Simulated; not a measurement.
# YbPd3B at 3 levels of theory: results, times and hardware

The system is a crystal of composition YbPd3B. A relaxation of cell and atoms at the r²SCAN level (5 atoms, 6×6×6 k mesh) finished in 9.8 s, on 8 threads of an Arm Neoverse V2. Every run below took under ten seconds.

Starting cell: 5 atoms, space group Pm-3m, edges of 4.102 Å, angles of 90°, 13.80 Å³ per atom. Relaxations of cell and atoms, run with an electronic-structure code. Settings: a 6×6×6 k mesh; no spin polarisation.

| Method | Basis | Relaxed volume (Å³/atom) | Gap (eV) | Wall time | Hardware |
| --- | --- | --- | --- | --- | --- |
| PBE | PAW, 420 eV | 15.97 | none | 3.5 s | 8 threads, Arm Neoverse V1 |
| PBEsol | PAW, 420 eV | 15.33 | none | 4.0 s | 8 threads, Arm Neoverse V1 |
| r²SCAN | PAW, 500 eV | 15.61 | none | 9.8 s | 8 threads, Arm Neoverse V2 |

No ratio to PBE is drawn for r²SCAN, since the runs differ in hardware and settings.

The r²SCAN run was launched with `dft run input.yaml --threads 8 --pin off --max-ram 14336MiB --backend cpu --events-out ev --progress --plain --runs-dir out`.

Times are wall-clock times, each measured once on a shared host, where other jobs can slow it. The times of the program are those of a development build of December 2026. Results belong to these settings; their convergence is not shown here.
